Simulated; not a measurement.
# What PBE and PBE0 cost for Sn2O4

Sn2O4 has 6 atoms, and is taken here as neutral and with spin multiplicity 3, which need not be its ground state. A run at the PBE0-D4/def2-TZVP level (224 basis functions) took 7.5 s, on 4 threads of an Intel Xeon Platinum 8581C (Emerald Rapids).

Neighbour distances: Sn–O 2.01 to 2.23 Å, O–O 1.35 Å. Single points, run with an electronic-structure code. Settings: def2-TZVP (224 functions); unrestricted; no search from other starts; core potential. Hardware for each run: 4 threads of an Intel Xeon Platinum 8581C (Emerald Rapids).

| Method | Energy (hartree) | Wall time | Notes |
| --- | --- | --- | --- |
| PBE-D4 | −729.24272 | 2.1 s | started from an earlier run |
| r²SCAN-D4 | −729.53752 | 3.8 s | started from an earlier run |
| PBE0-D4 | −729.19926 | 7.5 s |  |

No ratio to PBE-D4 is drawn for r²SCAN-D4 or PBE0-D4, because of different settings or a start from an earlier run.

The PBE0-D4 run was launched with `dft run in.yaml --threads 4 --pin off --events-out ev --progress --plain --max-ram 4787MiB`.

Times are wall-clock times, each measured once on a host shared with other jobs, which makes it rough. The times of the program are those of a development build of December 2026. The results hold for the settings shown, and need not be converged.
